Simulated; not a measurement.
# C4H8AlN at 2 levels of theory: results, times and hardware

C4H8AlN (SMILES C[CH2][Al]([CH3])[C]#N) has 14 atoms, and is taken here as neutral and with spin multiplicity 3, which need not be its ground state. A run at the PBE0/def2-SVPD level (188 basis functions) finished in 26 s, on 2 threads of an AMD EPYC (Zen 3).

Neighbour distances: Al–C 1.94 to 1.96 Å, C–N 1.16 Å, C–C 1.53 Å, C–H 1.10 to 1.11 Å. Single point, run with an electronic-structure code. Settings: def2-SVPD (188 functions); unrestricted. PBE0 took 26 s on 2 threads of an AMD EPYC (Zen 3). Result: energy −453.66369 hartree.

Another geometry was used too. Neighbour distances: Al–C 1.98 to 2.00 Å, C–N 1.15 Å, C–C 1.54 Å, C–H 1.09 to 1.10 Å. Single point, computed with an electronic-structure code. Settings: def2-SVP (128 functions); unrestricted; no search from other starts. r²SCAN-D4 took 11 s on 2 threads of an AMD EPYC (Zen 3). Result: energy −453.87636 hartree.

The PBE0/def2-SVPD run was launched with `dft run input.yaml --threads 2 --pin off --max-ram 5220MiB --events-out events.jsonl --progress --plain --runs-dir runs`.

Times are wall-clock times, each measured once on a host shared with other jobs, which makes it rough. The program was a development build of December 2026, and later builds may differ in speed. Unless noted, its times include a search for a lower state from other starts. Results belong to these settings; their convergence is not shown here.
